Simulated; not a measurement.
# CH8AlNS at 12 levels of theory: results, times and hardware

CH8AlNS has 12 atoms, and is taken here as neutral and with spin multiplicity 1. A run at the CCSD(T)/def2-TZVPP level (258 basis functions) took 41 s, on 4 threads of an AMD EPYC 9R45 (Zen 5). Every run below took under a minute.

Neighbour distances include: Al–S 2.24 Å, Al–N 2.04 Å, C–N 1.47 Å, S–H 1.34 Å. The geometry need not be a minimum. Single points, run with an electronic-structure code. Hardware for each run: 4 threads of an AMD EPYC 9R45 (Zen 5).

| Method | Basis | Energy (hartree) | Correlation energy (hartree) | HOMO–LUMO gap (eV) | Wall time | Notes |
| --- | --- | --- | --- | --- | --- | --- |
| BLYP-D4 | def2-TZVPP (258 functions) | −738.37589 | – | – | 0.80 s |  |
| PBE-D4 | def2-TZVPP (258 functions) | −737.97560 | – | – | 0.80 s |  |
| B97M-V | def2-TZVPP (258 functions) | −738.25322 | – | – | 3.1 s |  |
| r²SCAN-D4 | def2-TZVPP (258 functions) | −738.30316 | – | – | 1.4 s |  |
| HF | STO-3G (36 functions) | −728.03323 | – | – | 0.10 s |  |
| B3LYP-D4 | def2-TZVPP (258 functions) | −738.47918 | – | – | 1.1 s |  |
| PBE0-D4 | def2-TZVPP (258 functions) | −738.04950 | – | 6.75 | 1.1 s |  |
| ωB97M-V | def2-TZVPP (258 functions) | −738.31467 | – | – | 3.0 s |  |
| PBE-QIDH | def2-TZVPP (258 functions) | −737.86011 | – | – | 2.1 s | 12 frozen orbitals |
| MP2 | def2-QZVPP (494 functions) | −737.29853 | −0.72513 | – | 8.0 s | 12 frozen orbitals |
| RPA@PBE | def2-TZVPP (258 functions) | −737.67873 | −1.17644 | – | 1.9 s | 12 frozen orbitals |
| CCSD(T) | def2-TZVPP (258 functions) | −737.31008 | −0.76003 | – | 41 s | 12 frozen orbitals |

On like hardware and at like settings, PBE-QIDH/def2-TZVPP took about 0.70 times as long as B97M-V/def2-TZVPP, RPA@PBE/def2-TZVPP about 0.64 times and CCSD(T)/def2-TZVPP about 13 times. A ratio under one can come from fewer iterations or a quieter host. No ratio to B97M-V/def2-TZVPP is drawn for MP2/def2-QZVPP, since the runs differ in settings.

The CCSD(T)/def2-TZVPP run was launched with `dft run in.yaml --threads 4 --pin off --events-out ev --progress --plain --max-ram 9574MiB`.

Times are wall-clock times, each measured once on a shared host, where other jobs can slow it. The times of the program are those of a development build of December 2026. Unless noted, its times include a search for a lower state from other starts. Results belong to these settings; their convergence is not shown here.
